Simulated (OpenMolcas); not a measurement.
# C4H12Ge at 7 levels of theory: results, times and hardware

C4H12Ge (SMILES CC(C)[CH2][GeH3]) has 17 atoms, and is taken here as neutral and with spin multiplicity 3, which need not be its ground state. A run at the B3LYP/6-31G* level (112 basis functions) took 2.8 min in OpenMolcas, on 1 thread of an AMD EPYC 7R43 (Zen 3). Every run below took under ten minutes.

Neighbour distances: Ge–C 1.96 Å, C–C 1.52 to 1.53 Å, Ge–H 1.54 Å, C–H 1.09 to 1.10 Å. Single points, computed with OpenMolcas 26.06. Settings: 6-31G* (112 functions); unrestricted. Each one ran with 1 thread of an AMD EPYC 7R43 (Zen 3).

| Method | Energy (hartree) | Dipole (D) | Wall time |
| --- | --- | --- | --- |
| BLYP | −2236.01628 | 4.51 | 3.1 min |
| PBE | −2235.52991 | 4.75 | 4.2 min |
| TPSS | −2236.09189 | 5.04 | 5.3 min |
| r²SCAN | −2235.95652 | 5.12 | 4.1 min |
| HF | −2233.23210 | 5.74 | 53 s |
| B3LYP | −2236.13019 | 4.77 | 2.8 min |
| PBE0 | −2235.61538 | 5.04 | 2.5 min |

With matching settings and hardware, r²SCAN took about as long as PBE, and B3LYP about 0.67 times as long. A ratio under one can come from fewer iterations or a quieter host. No ratio to PBE is drawn for PBE0, because of possibly different loads on the hosts.

The B3LYP run was launched with `pymolcas job.inp > job.log`.

Each time is the wall time of a single run on a shared host, where other jobs can slow it. Results belong to these settings; their convergence is not shown here.
